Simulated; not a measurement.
# Timings for CH5ClGaN: BLYP, CCSD(T) and more

CH5ClGaN (SMILES [NH2][GaH][CH2]Cl) has 9 atoms, and is taken here as neutral and with spin multiplicity 1. A run at the CCSD(T)/def2-TZVPP level (222 basis functions) needed 27 s, on 4 threads of an AMD EPYC 9R45 (Zen 5).

Neighbour distances include: Ga–N 1.81 Å, Ga–C 1.98 Å, C–Cl 1.80 Å, Ga–H 1.56 Å. Single points, computed with an electronic-structure code. Each one ran with 4 threads of an AMD EPYC 9R45 (Zen 5).

| Method | Basis | Energy (hartree) | Correlation energy (hartree) | HOMO–LUMO gap (eV) | Dipole (D) | Wall time | Notes |
| --- | --- | --- | --- | --- | --- | --- | --- |
| BLYP-D4 | def2-TZVPP (222 functions) | −2481.02660 | – | 4.53 | – | 0.65 s |  |
| revPBE-D4 | def2-TZVPP (222 functions) | −2480.75347 | – | 4.63 | – | 0.65 s |  |
| B97M-V | def2-TZVPP (222 functions) | −2480.49087 | – | 5.01 | – | 2.2 s |  |
| r²SCAN-D4 | def2-TZVPP (222 functions) | −2480.89392 | – | 5.12 | 2.19 | 1.4 s | also forces |
| CAM-B3LYP-D4 | def2-TZVPP (222 functions) | −2481.08013 | – | 9.04 | – | 1.1 s |  |
| HSE06-D4 | def2-TZVPP (222 functions) | −2480.46217 | – | 5.95 | – | 1.1 s |  |
| PBE0-D4 | def2-TZVPP (222 functions) | −2480.47625 | – | 6.72 | – | 0.95 s |  |
| B2PLYP | def2-TZVPP (222 functions) | −2480.41266 | – | – | – | 1.6 s | 16 frozen orbitals |
| MP2 | def2-QZVPP (423 functions) | −2479.20676 | −1.10708 | – | – | 6.0 s | 16 frozen orbitals |
| RPA@PBE | def2-TZVPP (222 functions) | −2479.28814 | −1.30906 | – | – | 1.6 s | 16 frozen orbitals |
| CCSD(T) | def2-TZVPP (222 functions) | −2478.92104 | −0.87949 | – | – | 27 s | 16 frozen orbitals |

With matching settings and hardware, B2PLYP/def2-TZVPP took about 0.71 times as long as B97M-V/def2-TZVPP, RPA@PBE/def2-TZVPP about 0.71 times and CCSD(T)/def2-TZVPP about 12 times. A ratio under one can come from fewer iterations or a quieter host. No ratio to B97M-V/def2-TZVPP is drawn for PBE0-D4/def2-TZVPP or MP2/def2-QZVPP, because of different settings or a very short run.

The CCSD(T)/def2-TZVPP run was launched with `dft run in.yaml --threads 4 --pin off --events-out ev --progress --plain --max-ram 10444MiB`.

Each time is the wall time of a single run on a host shared with other jobs, which makes it rough. The program was a development build of December 2026, and later builds may differ in speed. Unless noted, its times include a search for a lower state from other starts. Results belong to these settings; their convergence is not shown here.
